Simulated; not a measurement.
# How long does r²SCAN take for ZrHg3?

The system is a crystal of composition ZrHg3. A relaxation of cell and atoms at the r²SCAN level (8 atoms, 8×8×8 k mesh) needed 5.3 min, on 1 thread of an Arm Neoverse V2. Every run below took under ten minutes.

Starting cell: 8 atoms, space group Pm-3n, edges of 5.586 Å, angles of 90°, 21.79 Å³ per atom. Relaxations of cell and atoms, computed with an electronic-structure code. Settings: no spin polarisation.

| Method | Basis | k mesh | Relaxed volume (Å³/atom) | Gap (eV) | Wall time | Hardware |
| --- | --- | --- | --- | --- | --- | --- |
| PBE | PAW, 420 eV | 4×4×4 | 23.28 | none | 53 s | 1 thread, Arm Neoverse V1 |
| r²SCAN | PAW, 500 eV | 8×8×8 | 22.53 | none | 5.3 min | 1 thread, Arm Neoverse V2 |

No ratio is drawn from the two times, since the runs differ in hardware and settings.

The r²SCAN run was launched with `dft run input.yaml --threads 1 --pin off --max-ram 3072MiB --backend cpu --events-out ev --progress --plain --runs-dir out`.

Times are wall-clock times, each measured once on a shared host, where other jobs can slow it. The program was a development build of December 2026, and later builds may differ in speed. The results hold for the settings shown, and need not be converged.
